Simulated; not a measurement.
# Timings for GaBH2F2: PBE, CCSD(T) and more

GaBH2F2 has 6 atoms, and is taken here as neutral and with spin multiplicity 1. A run at the CCSD(T)/def2-TZVPP level (169 basis functions) took 66 s, on 2 threads of an Arm Neoverse V1. Every run below took under five minutes.

Neighbour distances: Ga–B 2.24 Å, B–F 1.26 Å, Ga–H 1.61 Å, F–H 0.94 Å. No bond of normal length joins HF and GaBHF, which come within 2.39 Å. Single points, computed with an electronic-structure code. Settings: def2-TZVPP (169 functions). Each run used 2 threads of an Arm Neoverse V1.
- PBE-D4: 2.1 s; energy −2150.13638 hartree
- r²SCAN-D4: 3.6 s; energy −2150.53927 hartree
- B3LYP-D4: 2.7 s; energy −2150.72026 hartree
- PBE0-D4: 2.2 s; energy −2150.17193 hartree, HOMO–LUMO gap 3.15 eV
- ωB97M-V: 7.5 s; energy −2150.48462 hartree
- CCSD(T) (12 frozen orbitals): 66 s; energy −2148.89762 hartree, correlation energy −0.86675 hartree

At the same numerical settings on the same kind of machine, r²SCAN-D4 took about 1.7 times as long as PBE-D4, ωB97M-V about 3.6 times and CCSD(T) about 31 times.

The CCSD(T) run was launched with `dft run in.yaml --threads 2 --pin off --events-out ev --progress --plain --max-ram 4352MiB`.

Times are wall-clock times, each measured once on a host shared with other jobs, which makes it rough. The times of the program are those of a development build of December 2026. Unless noted, its times include a search for a lower state from other starts. The results hold for the settings shown, and need not be converged.
